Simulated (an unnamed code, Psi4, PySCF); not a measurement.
# How long does CCSD(T) take for GeF4?

GeF4 has 5 atoms, and is taken here with a charge of +1 and with spin multiplicity 2. A run at the CCSD(T)/def2-TZVPP level (172 basis functions) took 9.0 s in the unnamed code, on one NVIDIA H100 GPU and 2 threads of an AMD EPYC 7R13 (Zen 3).

Neighbour distances: Ge–F 1.69 Å. Single points, run with the unnamed code. Settings: unrestricted.

| Method | Basis | Energy (hartree) | Correlation energy (hartree) | Wall time | Hardware | Notes |
| --- | --- | --- | --- | --- | --- | --- |
| PBE | def2-SVP (88 functions) | −2474.73382 | – | 47 s | 1 thread, Arm Neoverse V2 |  |
| SVWN5 | def2-SVP (88 functions) | −2469.75326 | – | 14 s | 1 thread, Arm Neoverse V2 |  |
| r²SCAN | def2-SVP (88 functions) | −2475.23238 | – | 93 s | 1 thread, Arm Neoverse V2 |  |
| HF | def2-SVP (88 functions) | −2472.11652 | – | 61 s | 1 thread, Arm Neoverse V2 |  |
| B3LYP | def2-SVP (88 functions) | −2475.42171 | – | 35 s | 1 thread, Arm Neoverse V2 |  |
| HSE06 | def2-SVP (88 functions) | −2474.72493 | – | 75 s | 1 thread, Arm Neoverse V2 |  |
| PBE0 | def2-SVP (88 functions) | −2474.73785 | – | 37 s | 1 thread, Arm Neoverse V2 |  |
| B2PLYP | def2-TZVPP (172 functions) | −2475.55752 | – | 82 s | 2 threads, AMD EPYC 7R13 (Zen 3) | 13 frozen orbitals |
| MP2 | STO-3G (38 functions) | −2443.71717 | −0.09658 | 16 s | 1 thread, Arm Neoverse V2 | 13 frozen orbitals |
| RPA@PBE | def2-SVP (88 functions) | −2473.46884 | −1.50947 | 80 s | 1 thread, Arm Neoverse V2 | 13 frozen orbitals |
| CCSD(T) | STO-3G (38 functions) | −2443.75505 | −0.13446 | 17 s | 1 thread, Arm Neoverse V2 | 13 frozen orbitals |
| CCSD(T) | def2-TZVPP (172 functions) | −2474.14062 | −1.21873 | 9.0 s | 1 × NVIDIA H100 + 2 threads, AMD EPYC 7R13 (Zen 3) | 13 frozen orbitals |

No ratio to PBE/def2-SVP is drawn for the higher levels, because of different hardware or settings or searches for a lower state. MP2/STO-3G gives 72 % of the correlation energy of CCSD(T)/STO-3G.

The geometry is the same as above. Single points, computed with Psi4 1.11. Settings: def2-SVP (88 functions); unrestricted.

| Method | Energy (hartree) | Correlation energy (hartree) | Notes |
| --- | --- | --- | --- |
| PBE | −2474.73381 | – | also forces |
| TPSS | −2475.41361 | – |  |
| PBE0 | −2474.73784 | – | also forces |
| DSD-PBEP86 | −2473.90958 | – | 13 frozen orbitals; density fitting for correlation |
| MP2 | −2473.03590 | −0.91938 | 13 frozen orbitals |
| MP3 | −2473.01730 | −0.90079 | 13 frozen orbitals |
| CCSD | −2473.04356 | −0.92704 | 13 frozen orbitals |

MP2 gives 99 % of the correlation energy of CCSD. The T1 diagnostic reaches 0.061, so coupled cluster is less dependable here than usual.

Another geometry was used too. Neighbour distances: Ge–F 1.65 to 1.78 Å. Single points, computed with PySCF 2.14.0. Settings: def2-TZVPP (172 functions); unrestricted; density fitting. Each run used 2 threads of an AMD EPYC 7R43 (Zen 3).

| Method | Energy (hartree) | Notes |
| --- | --- | --- |
| PBE-D4 | −2475.50904 |  |
| r²SCAN-D4 | −2476.02121 |  |
| B3LYP-D4 | −2476.22145 |  |
| PBE-QIDH | −2475.09846 | 18 frozen orbitals |

The CCSD(T)/def2-TZVPP run was launched with `dft run in.yaml --threads 2 --pin off --events-out ev --progress --plain --max-ram 22528MiB --backend cuda --devices 0, --max-vram 18GiB`.

Each time is the wall time of a single run on a shared host, where other jobs can slow it. Other jobs may have used the GPU too. The unnamed code was a development build of December 2026, and later builds may differ in speed. Unless noted, its times include a search for a lower state from other starts. Results belong to these settings; their convergence is not shown here.
